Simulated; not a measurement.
# Timings for C2H7GeNSi: r²SCAN, CCSD(T) and more

C2H7GeNSi (SMILES N#C[CH2][GeH2][SiH3]) has 12 atoms, and is taken here as neutral and with spin multiplicity 1. A run at the CCSD(T)/def2-SVP level (127 basis functions) needed 24 s, on 2 threads of an Intel Xeon at 2.7 GHz.

Neighbour distances include: Ge–Si 2.38 Å, Ge–C 1.99 Å, C–N 1.16 Å, C–C 1.45 Å. Single points, run with an electronic-structure code. Hardware for each run: 2 threads of an Intel Xeon at 2.7 GHz.

| Method | Basis | Energy (hartree) | Correlation energy (hartree) | Wall time | Notes |
| --- | --- | --- | --- | --- | --- |
| MP2 | def2-TZVPP (281 functions) | −2499.51098 | −0.89874 | 14 s | 17 frozen orbitals |
| CCSD(T) | def2-SVP (127 functions) | −2498.92123 | −0.82859 | 24 s | 17 frozen orbitals |

No ratio is drawn from the two times, since the runs differ in settings.

Another geometry was used too. Neighbour distances include: Ge–Si 2.35 Å, Ge–C 2.01 Å, C–N 1.14 Å, C–C 1.43 Å. Single point, run with an electronic-structure code. Settings: def2-SVP (127 functions); no search from other starts. r²SCAN-D4 took 2.5 s on 2 threads of an Intel Xeon at 2.7 GHz. Result: energy −2501.08014 hartree.

The CCSD(T)/def2-SVP run was launched with `dft run input.yaml --threads 2 --pin off --max-ram 4350MiB --events-out events.jsonl --progress --plain --runs-dir runs`.

Times are wall-clock times, each measured once on a host shared with other jobs, which makes it rough. The times of the program are those of a development build of December 2026. Unless noted, its times include a search for a lower state from other starts. The results hold for the settings shown, and need not be converged.
